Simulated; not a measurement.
# What LDA and CCSD(T) cost for C2H12BNSi

C2H12BNSi (SMILES C[BH-](C)[NH2+][SiH3]) has 17 atoms, and is taken here as neutral and with spin multiplicity 1. A run at the CCSD(T)/def2-TZVPP level (334 basis functions) took 22 min, on 4 threads of an Arm Neoverse V2.

Neighbour distances include: Si–N 1.79 Å, B–N 1.68 Å, B–C 1.61 Å, Si–H 1.47 to 1.49 Å. Single points, computed with an electronic-structure code. Hardware for each run: 4 threads of an Arm Neoverse V2.

| Method | Basis | Energy (hartree) | Correlation energy (hartree) | HOMO–LUMO gap (eV) | Dipole (D) | Wall time | Notes |
| --- | --- | --- | --- | --- | --- | --- | --- |
| LDA | def2-TZVPP (334 functions) | −449.91528 | – | 4.84 | – | 1.9 s |  |
| revPBE-D4 | def2-TZVPP (334 functions) | −452.55493 | – | 5.08 | – | 3.2 s |  |
| B97M-V | def2-TZVPP (334 functions) | −452.56442 | – | 5.50 | – | 13 s |  |
| r²SCAN-D4 | def2-TZVPP (334 functions) | −452.50624 | – | 5.74 | 3.65 | 7.0 s | also forces |
| HSE06-D4 | def2-TZVPP (334 functions) | −452.29654 | – | 6.36 | – | 4.5 s |  |
| PBE0-D4 | def2-TZVPP (334 functions) | −452.31491 | – | 7.13 | – | 4.3 s |  |
| ωB97X-V | def2-TZVPP (334 functions) | −452.54485 | – | 11.46 | – | 11 s |  |
| B2PLYP | def2-TZVPP (334 functions) | −452.35456 | – | – | – | 8.5 s | 9 frozen orbitals |
| MP2 | def2-QZVPP (658 functions) | −451.80237 | −0.89662 | – | – | 46 s | 9 frozen orbitals |
| RPA@PBE | def2-TZVPP (334 functions) | −452.30912 | −1.47696 | – | – | 9.5 s | 9 frozen orbitals |
| CCSD(T) | def2-TZVPP (334 functions) | −451.83214 | −0.94361 | – | – | 22 min | 9 frozen orbitals |

At the same numerical settings on the same kind of machine, B2PLYP/def2-TZVPP took about 4.6 times as long as LDA/def2-TZVPP, RPA@PBE/def2-TZVPP about 5.1 times and CCSD(T)/def2-TZVPP about 700 times. No ratio to LDA/def2-TZVPP is drawn for r²SCAN-D4/def2-TZVPP or MP2/def2-QZVPP, since the runs differ in settings.

The CCSD(T)/def2-TZVPP run was launched with `dft run in.yaml --threads 4 --pin off --events-out ev --progress --plain --max-ram 11315MiB`.

Each time is the wall time of a single run on a shared host, where other jobs can slow it. The times of the program are those of a development build of December 2026. Unless noted, its times include a search for a lower state from other starts. The results hold for the settings shown, and need not be converged.
